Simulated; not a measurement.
# CuTeOF: results and run times by method

CuTeOF (SMILES O=[Te](F)[Cu]) has 4 atoms, and is taken here as neutral and with spin multiplicity 1. A run at the r²SCAN-D4/def2-SVP level (85 basis functions) needed 2.0 s, on 2 threads of an Arm Neoverse V1. Every run below took under ten seconds.

Neighbour distances: Cu–Te 2.43 Å, Te–F 2.05 Å, Te–O 1.79 Å. Single points, computed with an electronic-structure code. Hardware for each run: 2 threads of an Arm Neoverse V1.

| Method | Basis | Energy (hartree) | Wall time | Notes |
| --- | --- | --- | --- | --- |
| r²SCAN-D4 | def2-SVP (85 functions) | −2083.18945 | 2.0 s | no search from other starts; core potential |
| HF | STO-3G (55 functions) | −8339.08695 | 7.2 s |  |

No ratio is drawn from the two times, since the runs differ in settings.

The r²SCAN-D4/def2-SVP run was launched with `dft run input.yaml --threads 2 --pin off --max-ram 4350MiB --events-out events.jsonl --progress --plain --runs-dir runs`.

Times are wall-clock times, each measured once on a shared host, where other jobs can slow it. The program was a development build of December 2026, and later builds may differ in speed. Unless noted, its times include a search for a lower state from other starts. Results belong to these settings; their convergence is not shown here.
